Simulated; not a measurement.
# CH4AlOSi at 4 levels of theory: results, times and hardware

CH4AlOSi has 8 atoms, and is taken here as neutral and with spin multiplicity 2. A run at the CCSD(T)/def2-SVP level (84 basis functions) took 8.4 s, on 2 threads of an Arm Neoverse V1. Every run below took under a minute.

Neighbour distances include: Al–Si 2.54 Å, Si–O 1.69 Å, Al–O 1.76 Å, Si–C 1.89 Å. Single points, run with an electronic-structure code. Settings: unrestricted. Hardware for each run: 2 threads of an Arm Neoverse V1.
- PBE0 (def2-TZVPD, 199 functions; also forces): 10 s; energy −647.40583 hartree, dipole 1.94 D
- MP2 (def2-TZVPP, 202 functions; 12 frozen orbitals): 5.4 s; energy −646.61724 hartree, correlation energy −0.58151 hartree
- CCSD(T) (def2-SVP, 84 functions; 12 frozen orbitals): 8.4 s; energy −646.21294 hartree, correlation energy −0.51242 hartree

No ratio to PBE0/def2-TZVPD is drawn for MP2/def2-TZVPP or CCSD(T)/def2-SVP, since the runs differ in settings.

Another geometry was used too. Neighbour distances include: Al–Si 2.58 Å, Si–O 1.65 Å, Al–O 1.73 Å, Si–C 1.92 Å. Single point, computed with an electronic-structure code. Settings: def2-SVP (84 functions); unrestricted; no search from other starts. r²SCAN-D4 took 3.0 s on 2 threads of an Arm Neoverse V1. Result: energy −647.32513 hartree.

The CCSD(T)/def2-SVP run was launched with `dft run input.yaml --threads 2 --pin off --max-ram 4350MiB --events-out events.jsonl --progress --plain --runs-dir runs`.

Each time is the wall time of a single run on a shared host, where other jobs can slow it. The program was a development build of December 2026, and later builds may differ in speed. Unless noted, its times include a search for a lower state from other starts. Results belong to these settings; their convergence is not shown here.
